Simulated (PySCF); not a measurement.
# What WP04 and PBE0 cost for C6H12OSi2

C6H12OSi2 (SMILES CC#C[SiH]1O[SiH2]CC1C) has 21 atoms, and is taken here as neutral and with spin multiplicity 1. An NMR calculation at the PBE0/pcSseg-1 level (227 basis functions) finished in 96 s in PySCF, on 1 thread of an Arm Neoverse N1. Every run below took under five minutes.

Neighbour distances include: Si–O 1.68 Å, Si–C 1.82 to 1.90 Å, C–C 1.22 to 1.54 Å, Si–H 1.49 Å. NMR calculations, computed with PySCF 2.14.0 (with in-house routines). Settings: pcSseg-1 (227 functions); density fitting. Each one ran with 1 thread of an Arm Neoverse N1.

| Method | Mean C shielding (ppm) | Mean H shielding (ppm) | HOMO–LUMO gap (eV) | Wall time | Notes |
| --- | --- | --- | --- | --- | --- |
| PBE0 | 140.8 | 29.02 | 7.33 | 96 s | also field gradients |
| WP04 | 130.2 | 29.55 | 6.60 | 93 s |  |

No ratio is drawn from the two times, since the runs differ in settings.

Each time is the wall time of a single run on a shared host, where other jobs can slow it. The results hold for the settings shown, and need not be converged.
